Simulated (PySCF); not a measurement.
# PrF2 at 2 levels of theory: results, times and hardware

PrF2 has 3 atoms, and is taken here with a charge of +2 and with spin multiplicity 1. A run at the B3LYP level (58 basis functions) finished in 1.7 s in PySCF, on 2 threads of an Intel Xeon Platinum 8488C (Sapphire Rapids), building on an earlier run. Every run below took under ten seconds.

Neighbour distances: Pr–F 1.90 Å. Single points with forces, run with PySCF 2.14.0. Settings: Pr lcecp-2-SVP with ECP47, F def2-SVP (58 functions); density fitting; one f electron in the core, outside the multiplicity; started from an earlier run. Each one ran with 2 threads of an Intel Xeon Platinum 8488C (Sapphire Rapids).
- r²SCAN: 2.3 s; energy −238.06434 hartree, HOMO–LUMO gap 6.60 eV
- B3LYP: 1.7 s; energy −238.13400 hartree, HOMO–LUMO gap 8.03 eV

No cost ratio is given, because of a start from an earlier run.

The B3LYP run was launched with `OMP_NUM_THREADS=2 python run.py`.

Each time is the wall time of a single run on a host shared with other jobs, which makes it rough. Results belong to these settings; their convergence is not shown here.
